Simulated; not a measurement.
# C4H7NO3Si: results and run times by method

C4H7NO3Si (SMILES O=CCO[SiH]1N=CCO1) has 16 atoms, and is taken here as neutral and with spin multiplicity 1. A run at the CCSD(T)/def2-SVP level (165 basis functions) needed 83 s, on 4 threads of an Arm Neoverse V1. Every run below took under five minutes.

Neighbour distances include: Si–O 1.70 to 1.71 Å, Si–N 1.79 Å, C–O 1.22 to 1.41 Å, C–N 1.28 Å. Single points, computed with an electronic-structure code. Each one ran with 4 threads of an Arm Neoverse V1.

| Method | Basis | Energy (hartree) | Correlation energy (hartree) | Wall time | Notes |
| --- | --- | --- | --- | --- | --- |
| MP2 | def2-TZVPP (388 functions) | −725.42671 | −1.65049 | 17 s | 13 frozen orbitals |
| CCSD(T) | def2-SVP (165 functions) | −724.57260 | −1.42485 | 83 s | 13 frozen orbitals |

No ratio is drawn from the two times, since the runs differ in settings.

Another geometry was used too. Neighbour distances include: Si–O 1.63 to 1.64 Å, Si–N 1.76 Å, C–O 1.20 to 1.40 Å, C–N 1.25 Å. Single point, computed with an electronic-structure code. Settings: def2-SVP (165 functions); no search from other starts. r²SCAN-D4 took 2.5 s on 4 threads of an Arm Neoverse V1. Result: energy −725.92547 hartree.

The CCSD(T)/def2-SVP run was launched with `dft run input.yaml --threads 4 --pin off --max-ram 7830MiB --events-out events.jsonl --progress --plain --runs-dir runs`.

Times are wall-clock times, each measured once on a shared host, where other jobs can slow it. The program was a development build of December 2026, and later builds may differ in speed. Unless noted, its times include a search for a lower state from other starts. Results belong to these settings; their convergence is not shown here.
